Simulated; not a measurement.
# C2H6Cl2Zr: results and run times by method

C2H6Cl2Zr has 11 atoms, and is taken here as neutral and with spin multiplicity 1. A run at the r²SCAN-D4/def2-SVP level (125 basis functions) finished in 2.0 s, on 2 threads of an Intel Xeon Gold 6455B (Sapphire Rapids).

Neighbour distances include: Zr–Cl 2.60 Å, Zr–C 2.31 Å, C–Cl 1.84 Å, C–C 1.51 Å. Single points, run with an electronic-structure code. Each run used 2 threads of an Intel Xeon Gold 6455B (Sapphire Rapids).

| Method | Basis | Energy (hartree) | HOMO–LUMO gap (eV) | Wall time | Notes |
| --- | --- | --- | --- | --- | --- |
| r²SCAN-D4 | def2-SVP (125 functions) | −1046.75345 | 3.40 | 2.0 s | no search from other starts; core potential |
| HF | STO-3G (61 functions) | −4490.66603 | – | 0.62 s |  |

No ratio is drawn from the two times, since the runs differ in settings.

The r²SCAN-D4/def2-SVP run was launched with `dft run input.yaml --threads 2 --pin off --max-ram 5220MiB --events-out events.jsonl --progress --plain --runs-dir runs`.

Times are wall-clock times, each measured once on a shared host, where other jobs can slow it. The program was a development build of December 2026, and later builds may differ in speed. Unless noted, its times include a search for a lower state from other starts. Results belong to these settings; their convergence is not shown here.
